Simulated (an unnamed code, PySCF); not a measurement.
# The cost of calculations on C2H7ClGeSi

C2H7ClGeSi (SMILES C=C(Cl)[SiH2][GeH3]) has 12 atoms, and is taken here as neutral and with spin multiplicity 1.

Neighbour distances include: Ge–Si 2.34 Å, C–Cl 1.74 Å, Si–C 1.89 Å, C–C 1.32 Å. Single points with forces, run with the unnamed code.

| Method | Basis | Energy (hartree) | HOMO–LUMO gap (eV) | Dipole (D) | Wall time | Hardware |
| --- | --- | --- | --- | --- | --- | --- |
| BLYP | def2-QZVPP (553 functions) | −2907.22290 | 4.76 | 0.84 | 8.7 s | 4 threads, Arm Neoverse V2 |
| HF | cc-pVQZ (506 functions) | −2903.69477 | 12.76 | 1.11 | 25 s | 4 threads, Arm Neoverse V1 |

No ratio is drawn from the two times, since the runs differ in hardware and settings.

Another geometry was used too. Neighbour distances include: Ge–Si 2.33 Å, C–Cl 1.74 Å, Si–C 1.90 Å, C–C 1.32 Å. NMR calculation with field gradients and fields on a grid, run with PySCF 2.14.0 (with in-house routines). Settings: pcSseg-1 (158 functions); density fitting; PBE0. Result: mean C shielding 44.2 ppm, mean H shielding 27.14 ppm, HOMO–LUMO gap 6.78 eV.

Times are wall-clock times, each measured once on a host shared with other jobs, which makes it rough. The times of the unnamed code are those of a development build of December 2026. Unless noted, its times include a search for a lower state from other starts. Results belong to these settings; their convergence is not shown here.
